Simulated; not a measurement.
# SiH2I at 6 levels of theory: results, times and hardware

SiH2I has 4 atoms, and is taken here with a charge of +1 and with spin multiplicity 1. A run at the CCSD(T)/def2-TZVPP level (120 basis functions) took 8.5 s, on 2 threads of an Arm Neoverse V1. Every run below took under ten seconds.

Neighbour distances: Si–I 2.64 Å, I–H 1.62 Å, Si–H 1.52 Å. Single points, computed with an electronic-structure code. Settings: def2-TZVPP (120 functions); core potential. Each one ran with 2 threads of an Arm Neoverse V1.
- PBE-D4: 0.85 s; energy −587.90546 hartree
- r²SCAN-D4: 1.8 s; energy −588.14555 hartree
- B3LYP-D4: 1.1 s; energy −588.18749 hartree
- PBE0-D4: 1.1 s; energy −587.95371 hartree, HOMO–LUMO gap 4.62 eV
- ωB97M-V: 3.8 s; energy −588.02217 hartree
- CCSD(T) (9 frozen orbitals): 8.5 s; energy −587.04621 hartree, correlation energy −0.60526 hartree

At the same numerical settings on the same kind of machine, ωB97M-V took about 2.1 times as long as r²SCAN-D4, and CCSD(T) about 4.7 times.

The CCSD(T) run was launched with `dft run in.yaml --threads 2 --pin off --events-out ev --progress --plain --max-ram 4352MiB`.

Times are wall-clock times, each measured once on a shared host, where other jobs can slow it. The program was a development build of December 2026, and later builds may differ in speed. Unless noted, its times include a search for a lower state from other starts. Results belong to these settings; their convergence is not shown here.
